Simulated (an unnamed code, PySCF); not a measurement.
# Timings for CH5FSeSi: HF and more

CH5FSeSi (SMILES C[SiH](F)[SeH]) has 9 atoms, and is taken here as neutral and with spin multiplicity 3, which need not be its ground state.

Neighbour distances include: Si–Se 2.27 Å, Si–F 1.60 Å, Si–C 1.85 Å, Se–H 1.47 Å. Single points, computed with the unnamed code. Settings: unrestricted. Each run used 1 thread of an Arm Neoverse V1.

| Method | Basis | Energy (hartree) | Wall time |
| --- | --- | --- | --- |
| HF | STO-3G (42 functions) | −2797.31142 | 1.9 s |
| B3LYP | 6-31G* (94 functions) | −2831.64237 | 35 s |

No ratio is drawn from the two times, since the runs differ in settings.

The geometry is the same as above. Single point, run with PySCF 2.14.0. Settings: 6-31G* (88 functions); unrestricted; MP2 (16 frozen orbitals). Result: energy −2829.19385 hartree, correlation energy −0.61438 hartree.

The MP2/6-31G* run was launched with `OMP_NUM_THREADS=1 python run.py`.

Times are wall-clock times, each measured once on a shared host, where other jobs can slow it. The unnamed code was a development build of December 2026, and later builds may differ in speed. Unless noted, its times include a search for a lower state from other starts. The results hold for the settings shown, and need not be converged.
